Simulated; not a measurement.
# The cost of calculations on In32P33

The system is a supercell of composition In32P33 with a charge of −1 per cell. A run at the HSE06 level (65 atoms, 1×1×1 shifted k mesh) finished in 28 s, on one NVIDIA GB200 GPU and 8 threads of an Arm Neoverse V2. Every run below took under a minute.

Cell: 65 atoms, edges of 11.756 Å, angles of 90°, 25.00 Å³ per atom. Single point with forces, populations and analysis of states, run with an electronic-structure code. Settings: plane waves to 420 eV with PAW; a 1×1×1 shifted k mesh; no spin polarisation; symmetry off. HSE06 took 28 s on one NVIDIA GB200 GPU and 8 threads of an Arm Neoverse V2. Result: gap 1.66 eV, largest force 0.250 eV/Å.

Starting cell: 65 atoms, edges of 11.756 Å, angles of 90°, 25.00 Å³ per atom. Its atoms' positions may differ from those above. Relaxation of the atoms, run with an electronic-structure code. Further output: populations. Settings: plane waves to 420 eV with PAW; a 1×1×1 shifted k mesh; no spin polarisation; symmetry off. PBEsol took 13 s on one NVIDIA GB200 GPU and 8 threads of an Arm Neoverse V2. Result: gap 0.97 eV.

The HSE06 run was launched with `dft run in.yaml --threads 8 --pin off --max-ram 118750MiB --runs-dir r --events-out ev --progress --plain --backend cuda --devices 0, --max-vram 170GiB`.

Times are wall-clock times, each measured once on a shared host, where other jobs can slow it. Other jobs may have used the GPU too. The times of the program are those of a development build of December 2026. Gaps lie between the cell's highest filled and lowest empty level on the k mesh. The results hold for the settings shown, and need not be converged.
